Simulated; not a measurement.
# C3H8FGeN at 3 levels of theory: results, times and hardware

C3H8FGeN (SMILES C=[CH][Ge]([CH3])([NH2])[F]) has 14 atoms, and is taken here as neutral and with spin multiplicity 1. A run at the CCSD(T)/def2-SVP level (142 basis functions) needed 35 s, on 4 threads of an Arm Neoverse V1.

Neighbour distances include: Ge–F 1.77 Å, Ge–N 1.83 Å, Ge–C 1.94 Å, C–C 1.34 Å. Single points, run with an electronic-structure code. Each one ran with 4 threads of an Arm Neoverse V1.

| Method | Basis | Energy (hartree) | Correlation energy (hartree) | Wall time | Notes |
| --- | --- | --- | --- | --- | --- |
| MP2 | def2-TZVPP (315 functions) | −2348.90853 | −1.22168 | 8.4 s | 14 frozen orbitals |
| CCSD(T) | def2-SVP (142 functions) | −2348.16342 | −1.07041 | 35 s | 14 frozen orbitals |

No cost ratio is given, since the runs differ in settings.

Another geometry was used too. Neighbour distances include: Ge–F 1.77 Å, Ge–N 1.83 Å, Ge–C 1.98 Å, C–C 1.32 Å. Single point, run with an electronic-structure code. Settings: def2-SVP (142 functions); no search from other starts. r²SCAN-D4 took 2.1 s on 4 threads of an Arm Neoverse V1. Result: energy −2350.14676 hartree.

The CCSD(T)/def2-SVP run was launched with `dft run input.yaml --threads 4 --pin off --max-ram 7830MiB --events-out events.jsonl --progress --plain --runs-dir runs`.

Each time is the wall time of a single run on a host shared with other jobs, which makes it rough. The times of the program are those of a development build of December 2026. Unless noted, its times include a search for a lower state from other starts. The results hold for the settings shown, and need not be converged.
